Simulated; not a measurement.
How long does CCSD(T) take for C2H4Zn?

C2H4Zn (SMILES [CH2+][CH][ZnH]) has 7 atoms, and is taken here with a charge of +1 and with spin multiplicity 2. A run at the CCSD(T)/def2-SVP level (79 basis functions) took 30 s, on 1 thread of an Arm Neoverse V1. Every run below took under five minutes.

Neighbour distances: Zn–C 2.04 Å, C–C 1.34 Å, Zn–H 1.52 Å, C–H 1.10 to 1.11 Å. Single points, computed with an electronic-structure code. Settings: unrestricted. Each run used 1 thread of an Arm Neoverse V1.

Method   Basis                       Energy (hartree)  Correlation energy (hartree)  Wall time  Notes
MP2      def2-TZVPP (182 functions)  −1856.66415       −1.11467                      15 s       7 frozen orbitals
CCSD(T)  def2-SVP (79 functions)     −1855.84959       −0.63232                      30 s       7 frozen orbitals

No ratio is drawn from the two times, since the runs differ in settings.

Another geometry was used too. Neighbour distances: Zn–C 1.93 Å, C–C 1.33 Å, Zn–H 1.54 Å, C–H 1.09 Å. Single point, computed with an electronic-structure code. Settings: def2-TZVPD (161 functions); unrestricted. PBE0 took 2.4 min on 2 threads of an AMD EPYC (Zen 3). Result: energy −1857.28077 hartree.

Another geometry was used too. Neighbour distances: Zn–C 2.08 Å, C–C 1.29 Å, Zn–H 1.50 Å, C–H 1.09 to 1.10 Å. Single point, run with an electronic-structure code. Settings: def2-SVP (79 functions); unrestricted; no search from other starts. r²SCAN-D4 took 5.4 s on 1 thread of an Arm Neoverse V1. Result: energy −1857.23459 hartree.

The CCSD(T)/def2-SVP run was launched with:
    dft run input.yaml --threads 1 --pin off --max-ram 2610MiB --events-out events.jsonl --progress --plain --runs-dir runs

Each time is the wall time of a single run on a shared host, where other jobs can slow it. The program was a development build of December 2026, and later builds may differ in speed. Unless noted, its times include a search for a lower state from other starts. The results hold for the settings shown, and need not be converged.
